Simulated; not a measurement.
How long does CCSD(T) take for C3H3BClNO?

C3H3BClNO (SMILES Bc1nc(Cl)co1) has 10 atoms, and is taken here as neutral and with spin multiplicity 1. A run at the CCSD(T)/def2-SVP level (117 basis functions) took 9.6 s, on 2 threads of an Intel Xeon 6975P-C (Granite Rapids). Every run below took under ten seconds.

Neighbour distances include: C–Cl 1.72 Å, C–O 1.34 to 1.40 Å, C–N 1.33 to 1.35 Å, C–C 1.39 Å. Single points, computed with an electronic-structure code. Each run used 2 threads of an Intel Xeon 6975P-C (Granite Rapids).

Method   Basis                       Energy (hartree)  Correlation energy (hartree)  Wall time  Notes
MP2      def2-TZVPP (270 functions)  −730.09286        −1.18385                      6.6 s      11 frozen orbitals
CCSD(T)  def2-SVP (117 functions)    −729.45921        −1.01972                      9.6 s      11 frozen orbitals

No ratio is drawn from the two times, since the runs differ in settings.

Another geometry was used too. Neighbour distances include: C–Cl 1.69 Å, C–O 1.33 to 1.36 Å, C–N 1.32 to 1.34 Å, C–C 1.38 Å. Single point, run with an electronic-structure code. Settings: def2-SVP (117 functions); no search from other starts. r²SCAN-D4 took 1.2 s on 2 threads of an Intel Xeon 6975P-C (Granite Rapids). Result: energy −730.58245 hartree, HOMO–LUMO gap 3.44 eV.

The CCSD(T)/def2-SVP run was launched with:
    dft run input.yaml --threads 2 --pin off --max-ram 5220MiB --events-out events.jsonl --progress --plain --runs-dir runs

Each time is the wall time of a single run on a host shared with other jobs, which makes it rough. The program was a development build of December 2026, and later builds may differ in speed. Unless noted, its times include a search for a lower state from other starts. Results belong to these settings; their convergence is not shown here.
